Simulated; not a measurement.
# What PBE and PBE0 cost for C4H2Cd

C4H2Cd has 7 atoms, and is taken here as neutral and with spin multiplicity 3, which need not be its ground state. A run at the PBE0-D4/def2-TZVP level (176 basis functions) needed 16 s, on 4 threads of an Arm Neoverse V1. Every run below took under a minute.

Neighbour distances: Cd–C 2.03 Å, C–C 1.23 Å, C–H 1.08 Å. Single points, run with an electronic-structure code. Settings: def2-TZVP (176 functions); unrestricted; no search from other starts; core potential. Hardware for each run: 4 threads of an Arm Neoverse V1.
- PBE-D4 (started from an earlier run): 23 s; energy −320.94075 hartree
- r²SCAN-D4 (started from an earlier run): 23 s; energy −321.09874 hartree
- PBE0-D4: 16 s; energy −320.93070 hartree

No ratio to PBE-D4 is drawn for r²SCAN-D4 or PBE0-D4, because of different settings or a start from an earlier run.

The PBE0-D4 run was launched with `dft run in.yaml --threads 4 --pin off --events-out ev --progress --plain --max-ram 3916MiB`.

Times are wall-clock times, each measured once on a host shared with other jobs, which makes it rough. The program was a development build of December 2026, and later builds may differ in speed. Results belong to these settings; their convergence is not shown here.
